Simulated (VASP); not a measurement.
# How long does r²SCAN take for MgV4MnO12?

The system is a crystal of composition MgV4MnO12. A run at the r²SCAN level (18 atoms, 3×3×4 k mesh) needed 13 min in VASP, with 4 MPI ranks on an AMD EPYC 9R45 (Zen 5).

Cell: 18 atoms, space group C2, edges of 6.919, 6.919 and 5.942 Å, angles of 107°, 107° and 77.9°, 14.32 Å³ per atom. Single points with forces, stress, populations and field gradients, run with VASP 6.6.1. Settings: a 3×3×4 k mesh; spin-polarised.

| Method | Basis | Gap (eV) | Pressure (GPa) | Largest force (eV/Å) | Net moment (μB) | Wall time | Hardware |
| --- | --- | --- | --- | --- | --- | --- | --- |
| PBE | PAW (Mg, Mn_pv, O, V_sv), 520 eV | 1.18 | −3.8 | 0.858 | 5.00 | 12 min | 4 MPI ranks, Intel Xeon Platinum 8259CL (Cascade Lake) |
| r²SCAN | PAW (Mg, Mn_pv, O, V_sv), 580 eV | 1.57 | −7.6 | 1.268 | 5.00 | 13 min | 4 MPI ranks, AMD EPYC 9R45 (Zen 5) |

No ratio is drawn from the two times, since the runs differ in hardware and settings. The forces show that the atoms are well away from equilibrium. The time of r²SCAN includes a first step with PBE, which took 3.9 min.

Each step of the r²SCAN run was launched with `mpirun -np 4 vasp_std > vasp.out`.

Each time is the wall time of a single run on a shared host, where other jobs can slow it. Gaps are read on the k mesh, which can miss the band edges. The results hold for the settings shown, and need not be converged.
